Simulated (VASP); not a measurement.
# The cost of calculations on Mg4ScSi3P7

The system is a supercell of composition Mg4ScSi3P7. A run at the r²SCAN level (15 atoms, 2×2×2 shifted k mesh) took 5.0 min in VASP, with 1 MPI rank on an AMD EPYC (Zen 5). Every run below took under ten minutes.

Cell: 15 atoms, edges of 5.733, 5.733 and 10.082 Å, angles of 90°, 22.09 Å³ per atom. Single points with forces and stress, run with VASP 6.6.1. Settings: a 2×2×2 shifted k mesh.

| Method | Basis | Gap (eV) | Pressure (GPa) | Largest force (eV/Å) | Wall time | Hardware | Notes |
| --- | --- | --- | --- | --- | --- | --- | --- |
| PBEsol-D4 | PAW (Mg, P, Sc_sv, Si), 520 eV | 1.07 | 1.6 | 5.186 | 3.2 min | 1 MPI rank, Intel Xeon | spin-polarised; also populations |
| r²SCAN | PAW (Mg, P, Sc_sv, Si), 580 eV | 1.33 | 3.3 | 5.623 | 5.0 min | 1 MPI rank, AMD EPYC (Zen 5) | no spin polarisation |

No ratio is drawn from the two times, since the runs differ in hardware and settings. The forces show that the atoms are well away from equilibrium. The time of r²SCAN includes a first step with PBE, which took 80 s.

Each step of the r²SCAN run was launched with `mpirun -np 1 vasp_std > vasp.out`.

Times are wall-clock times, each measured once on a host shared with other jobs, which makes it rough. Gaps lie between the cell's highest filled and lowest empty level on the k mesh. The results hold for the settings shown, and need not be converged.
